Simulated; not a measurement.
The cost of calculations on NaYbSe2

The system is a crystal of composition NaYbSe2. A run at the B3LYP level (4 atoms, 4×4×4 k mesh) took 11 min, on 2 threads of an Intel Xeon Platinum 8488C (Sapphire Rapids).

Cell: 4 atoms, space group R-3m, edges of 7.309 Å, angles of 32.2°, 24.67 Å³ per atom. Single points with forces, stress and bands on a path, run with an electronic-structure code. Settings: plane waves to 420 eV with PAW; spin-polarised.

Method  k mesh  Gap (eV)  Pressure (GPa)  Largest force (eV/Å)  Net moment (μB)  Wall time  Hardware                                                Notes
BLYP    8×8×8   none      4.7             0.428                 0.57             30 s       2 threads, Intel Xeon Platinum 8488C (Sapphire Rapids)  also band characters
RPBE    8×8×8   none      4.2             0.336                 0.60             34 s       2 threads, Intel Xeon Platinum 8488C (Sapphire Rapids)  also band characters
HF      4×4×4   8.66      6.8             0.504                 1.00             12 min     2 threads, Intel Xeon 6975P-C (Granite Rapids)
B3LYP   4×4×4   1.18      2.9             0.129                 1.00             11 min     2 threads, Intel Xeon Platinum 8488C (Sapphire Rapids)
HSE06   4×4×4   1.48      0.8             0.007                 1.00             10 min     2 threads, Intel Xeon Platinum 8488C (Sapphire Rapids)
PBE0    4×4×4   2.25      0.8             0.012                 1.00             6.6 min    2 threads, AMD EPYC 9R45 (Zen 5)

No ratio to BLYP is drawn for B3LYP, HSE06 or PBE0, since the runs differ in hardware or settings.

The B3LYP run was launched with:
    dft run input.yaml --threads 2 --pin off --max-ram 5632MiB --backend cpu --events-out ev --progress --plain --runs-dir out

Each time is the wall time of a single run on a shared host, where other jobs can slow it. The times of the program are those of a development build of December 2026. With spin, its times can include a search for a lower state. Gaps are read on the k mesh, which can miss the band edges. Some runs may not have reached the lowest state. Results belong to these settings; their convergence is not shown here.
